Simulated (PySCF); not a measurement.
# The cost of calculations on C7H9Cl

C7H9Cl (SMILES C=C(Cl)C=CC=CC) has 17 atoms, and is taken here as neutral and with spin multiplicity 1. An NMR calculation at the PBE0/pcSseg-1 level (188 basis functions) finished in 57 s in PySCF, on 1 thread of an Arm Neoverse N1. Every run below took under five minutes.

Neighbour distances: C–Cl 1.74 Å, C–C 1.33 to 1.49 Å, C–H 1.07 to 1.09 Å. NMR calculations, computed with PySCF 2.14.0 (with in-house routines). Settings: pcSseg-1 (188 functions); density fitting. Hardware for each run: 1 thread of an Arm Neoverse N1.

| Method | Mean C shielding (ppm) | Mean H shielding (ppm) | HOMO–LUMO gap (eV) | Wall time | Notes |
| --- | --- | --- | --- | --- | --- |
| HCTH407 | 70.1 | 26.88 | 3.06 | 61 s |  |
| PBE0 | 68.4 | 26.87 | 4.76 | 57 s | also field gradients and a triplet excitation |

No cost ratio is given, since the runs differ in settings.

Each time is the wall time of a single run on a host shared with other jobs, which makes it rough. Results belong to these settings; their convergence is not shown here.
